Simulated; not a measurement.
# Timings for Sr4As2O: PBE, HSE06 and more

The system is a crystal of composition Sr4As2O. A run at the HSE06 level (7 atoms, 4×4×4 k mesh) finished in 3.4 min, on 4 threads of an Arm Neoverse V1. Every run below took under five minutes.

Cell: 7 atoms, space group I4/mmm, edges of 8.868 Å, angles of 148.3°, 148.3° and 45.5°, 27.45 Å³ per atom. Single points with forces, stress and bands on a path, computed with an electronic-structure code. Settings: no spin polarisation. Each one ran with 4 threads of an Arm Neoverse V1.
- PBE (plane waves to 420 eV with PAW; 8×8×8 mesh; also fields on a grid): 18 s; gap 1.19 eV, pressure 0.7 GPa, largest force 0.052 eV/Å
- r²SCAN (plane waves to 500 eV with PAW; 8×8×8 mesh): 25 s; gap 1.56 eV, pressure 0.0 GPa, largest force 0.003 eV/Å
- HSE06 (plane waves to 420 eV with PAW; 4×4×4 mesh): 3.4 min; gap 1.85 eV, pressure −0.1 GPa, largest force 0.015 eV/Å
- PBE0 (plane waves to 420 eV with PAW; 4×4×4 mesh): 3.4 min; gap 2.49 eV, pressure −0.1 GPa, largest force 0.012 eV/Å

No ratio to PBE is drawn for r²SCAN, HSE06 or PBE0, since the runs differ in settings.

Starting cell: 7 atoms, space group I4/mmm, edges of 8.913 Å, angles of 148.3°, 148.3° and 45.5°, 27.88 Å³ per atom. Relaxation of cell and atoms, computed with an electronic-structure code. Further output: fields on a grid. Settings: plane waves to 500 eV with PAW; a 6×6×6 k mesh; no spin polarisation. r²SCAN took 58 s on 4 threads of an Arm Neoverse V1. Result: relaxed volume 27.45 Å³/atom, gap 1.56 eV.

The HSE06 run was launched with `dft run input.yaml --threads 4 --pin off --max-ram 5529MiB --backend cpu --events-out ev --progress --plain --runs-dir out`.

Each time is the wall time of a single run on a host shared with other jobs, which makes it rough. The program was a development build of December 2026, and later builds may differ in speed. Gaps are read on the k mesh, which can miss the band edges. Results belong to these settings; their convergence is not shown here.
